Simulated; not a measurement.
# SnH4S4 at 11 levels of theory: results, times and hardware

SnH4S4 (SMILES [SH][Sn]([SH])([SH])[SH]) has 9 atoms, and is taken here as neutral and with spin multiplicity 1. A run at the CCSD(T)/def2-TZVPP level (274 basis functions) needed 11 s, on one NVIDIA H100 GPU and 2 threads of an AMD EPYC 7R13 (Zen 3). Every run below took under a minute.

Neighbour distances: Sn–S 2.39 to 2.40 Å, S–H 1.34 Å. Single points, run with an electronic-structure code. Settings: core potential. Each one ran with one NVIDIA H100 GPU and 2 threads of an AMD EPYC 7R13 (Zen 3).

| Method | Basis | Energy (hartree) | Correlation energy (hartree) | HOMO–LUMO gap (eV) | Dipole (D) | Wall time | Notes |
| --- | --- | --- | --- | --- | --- | --- | --- |
| LDA | def2-TZVPP (274 functions) | −1803.81363 | – | 3.39 | – | 6.5 s |  |
| BLYP-D4 | def2-TZVPP (274 functions) | −1809.60435 | – | 3.43 | – | 7.0 s |  |
| B97M-V | def2-TZVPP (274 functions) | −1809.24851 | – | 4.22 | – | 11 s |  |
| r²SCAN-D4 | def2-TZVPP (274 functions) | −1809.62849 | – | 3.99 | 1.34 | 8.1 s | also forces |
| HSE06-D4 | def2-TZVPP (274 functions) | −1809.08142 | – | 4.87 | – | 13 s |  |
| LC-ωPBE | def2-TZVPP (274 functions) | −1809.22271 | – | 10.52 | – | 9.6 s |  |
| PBE0-D4 | def2-TZVPP (274 functions) | −1809.11280 | – | 5.63 | – | 10 s |  |
| B2PLYP | def2-TZVPP (274 functions) | −1808.92959 | – | – | – | 9.1 s | 24 frozen orbitals |
| MP2 | def2-QZVPP (482 functions) | −1807.33592 | −1.30909 | – | – | 8.5 s | 24 frozen orbitals |
| RPA@PBE | def2-TZVPP (274 functions) | −1807.55949 | −1.65625 | – | – | 8.0 s | 24 frozen orbitals |
| CCSD(T) | def2-TZVPP (274 functions) | −1807.11637 | −1.13674 | – | – | 11 s | 24 frozen orbitals |

No ratio to LDA/def2-TZVPP is drawn for the higher levels, because of different settings or a GPU on a shared host.

The CCSD(T)/def2-TZVPP run was launched with `dft run in.yaml --threads 2 --pin off --events-out ev --progress --plain --max-ram 32768MiB --backend cuda --devices 0, --max-vram 18GiB`.

Times are wall-clock times, each measured once on a shared host, where other jobs can slow it. Other jobs may have used the GPU too. The program was a development build of December 2026, and later builds may differ in speed. Unless noted, its times include a search for a lower state from other starts. Results belong to these settings; their convergence is not shown here.
